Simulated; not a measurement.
# C2H5BSi at 6 levels of theory: results, times and hardware

C2H5BSi has 9 atoms, and is taken here as neutral and with spin multiplicity 1. A run at the CCSD(T)/def2-TZVPP level (205 basis functions) needed 43 s, on 2 threads of an Arm Neoverse V2. Every run below took under a minute.

Neighbour distances: Si–C 1.71 Å, B–C 1.39 to 1.48 Å, Si–H 1.47 to 1.48 Å, C–H 1.09 Å. Single points, run with an electronic-structure code. Settings: def2-TZVPP (205 functions). Each one ran with 2 threads of an Arm Neoverse V2.

| Method | Energy (hartree) | Correlation energy (hartree) | HOMO–LUMO gap (eV) | Wall time | Notes |
| --- | --- | --- | --- | --- | --- |
| PBE-D4 | −393.21733 | – | – | 1.6 s |  |
| r²SCAN-D4 | −393.42000 | – | – | 3.4 s |  |
| B3LYP-D4 | −393.55831 | – | – | 2.3 s |  |
| PBE0-D4 | −393.25788 | – | 3.35 | 2.4 s |  |
| ωB97M-V | −393.43648 | – | – | 7.5 s |  |
| CCSD(T) | −392.81562 | −0.60139 | – | 43 s | 8 frozen orbitals |

At the same numerical settings on the same kind of machine, r²SCAN-D4 took about 2.0 times as long as PBE-D4, ωB97M-V about 4.6 times and CCSD(T) about 26 times.

The CCSD(T) run was launched with `dft run in.yaml --threads 2 --pin off --events-out ev --progress --plain --max-ram 4352MiB`.

Times are wall-clock times, each measured once on a shared host, where other jobs can slow it. The program was a development build of December 2026, and later builds may differ in speed. Unless noted, its times include a search for a lower state from other starts. Results belong to these settings; their convergence is not shown here.
